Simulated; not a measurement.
# What HF and r²SCAN cost for BSi2H7

BSi2H7 has 10 atoms, and is taken here as neutral and with spin multiplicity 1. A run at the r²SCAN-D4/def2-SVP level (85 basis functions) needed 1.6 s, on 2 threads of an Intel Xeon at 2.7 GHz. Every run below took under ten seconds.

Neighbour distances: B–Si 1.82 Å, Si–H 1.46 to 1.47 Å, B–H 1.18 Å. No bond of normal length joins BSiH3 and SiH4, which come within 3.06 Å. Single points, computed with an electronic-structure code. Hardware for each run: 2 threads of an Intel Xeon at 2.7 GHz.
- r²SCAN-D4 (def2-SVP, 85 functions; no search from other starts): 1.6 s; energy −607.60146 hartree
- HF (STO-3G, 30 functions): 0.17 s; energy −599.44833 hartree

No ratio is drawn from the two times, since the runs differ in settings.

The r²SCAN-D4/def2-SVP run was launched with `dft run input.yaml --threads 2 --pin off --max-ram 4350MiB --events-out events.jsonl --progress --plain --runs-dir runs`.

Each time is the wall time of a single run on a host shared with other jobs, which makes it rough. The program was a development build of December 2026, and later builds may differ in speed. Unless noted, its times include a search for a lower state from other starts. Results belong to these settings; their convergence is not shown here.
